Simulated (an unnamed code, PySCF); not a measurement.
# Timings for C5H9ClSi: r²SCAN, CCSD(T) and more

C5H9ClSi (SMILES Cl[SiH]1CC=CCC1) has 16 atoms, and is taken here as neutral and with spin multiplicity 1. A run at the CCSD(T)/def2-SVP level (151 basis functions) took 29 s in the unnamed code, on 4 threads of an Arm Neoverse V2.

Neighbour distances include: Si–Cl 2.09 Å, Si–C 1.87 to 1.88 Å, C–C 1.34 to 1.54 Å, Si–H 1.49 Å. Single points, computed with the unnamed code. Each one ran with 4 threads of an Arm Neoverse V2.

| Method | Basis | Energy (hartree) | Correlation energy (hartree) | Wall time | Notes |
| --- | --- | --- | --- | --- | --- |
| MP2 | def2-TZVPP (365 functions) | −944.29800 | −1.13912 | 11 s | 15 frozen orbitals |
| CCSD(T) | def2-SVP (151 functions) | −943.70620 | −1.01900 | 29 s | 15 frozen orbitals |

No cost ratio is given, since the runs differ in settings.

Another geometry was used too. Neighbour distances include: Si–Cl 2.03 Å, Si–C 1.89 to 1.90 Å, C–C 1.32 to 1.53 Å, Si–H 1.47 Å. NMR calculation with field gradients, computed with PySCF 2.14.0 (with in-house routines). Settings: pcSseg-1 (178 functions); density fitting; PBE0. Result: mean C shielding 120.5 ppm, mean H shielding 28.59 ppm, HOMO–LUMO gap 7.64 eV.

Another geometry was used too. Neighbour distances include: Si–Cl 2.03 Å, Si–C 1.90 Å, C–C 1.32 to 1.53 Å, Si–H 1.46 Å. Single point, run with the unnamed code. Settings: def2-SVP (151 functions); no search from other starts. r²SCAN-D4 took 2.4 s on 4 threads of an Arm Neoverse V2. Result: energy −945.13707 hartree.

The CCSD(T)/def2-SVP run was launched with `dft run input.yaml --threads 4 --pin off --max-ram 7830MiB --events-out events.jsonl --progress --plain --runs-dir runs`.

Times are wall-clock times, each measured once on a host shared with other jobs, which makes it rough. The unnamed code was a development build of December 2026, and later builds may differ in speed. Unless noted, its times include a search for a lower state from other starts. Results belong to these settings; their convergence is not shown here.
